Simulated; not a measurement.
# SiPNH5O: results and run times by method

SiPNH5O (SMILES N[SiH2]O[PH]) has 9 atoms, and is taken here as neutral and with spin multiplicity 2. A run at the CCSD(T)/def2-SVP level (89 basis functions) took 12 s, on 2 threads of an Arm Neoverse V1. Every run below took under a minute.

Neighbour distances include: P–O 1.66 Å, Si–O 1.68 Å, Si–N 1.72 Å, P–H 1.45 Å. Single points, run with an electronic-structure code. Settings: unrestricted. Each one ran with 2 threads of an Arm Neoverse V1.

| Method | Basis | Energy (hartree) | Correlation energy (hartree) | Dipole (D) | Wall time | Notes |
| --- | --- | --- | --- | --- | --- | --- |
| PBE0 | def2-TZVPD (208 functions) | −763.55869 | – | 1.80 | 9.6 s | also forces |
| MP2 | def2-TZVPP (216 functions) | −762.74907 | −0.69919 | – | 6.6 s | 12 frozen orbitals |
| CCSD(T) | def2-SVP (89 functions) | −762.26020 | −0.60972 | – | 12 s | 12 frozen orbitals |

No ratio to PBE0/def2-TZVPD is drawn for MP2/def2-TZVPP or CCSD(T)/def2-SVP, since the runs differ in settings.

Another geometry was used too. Neighbour distances include: P–O 1.62 Å, Si–O 1.64 Å, Si–N 1.72 Å, P–H 1.41 Å. Single point, run with an electronic-structure code. Settings: def2-SVP (89 functions); unrestricted; no search from other starts. r²SCAN-D4 took 2.7 s on 2 threads of an Arm Neoverse V1. Result: energy −763.43492 hartree.

The CCSD(T)/def2-SVP run was launched with `dft run input.yaml --threads 2 --pin off --max-ram 4350MiB --events-out events.jsonl --progress --plain --runs-dir runs`.

Each time is the wall time of a single run on a host shared with other jobs, which makes it rough. The times of the program are those of a development build of December 2026. Unless noted, its times include a search for a lower state from other starts. Results belong to these settings; their convergence is not shown here.
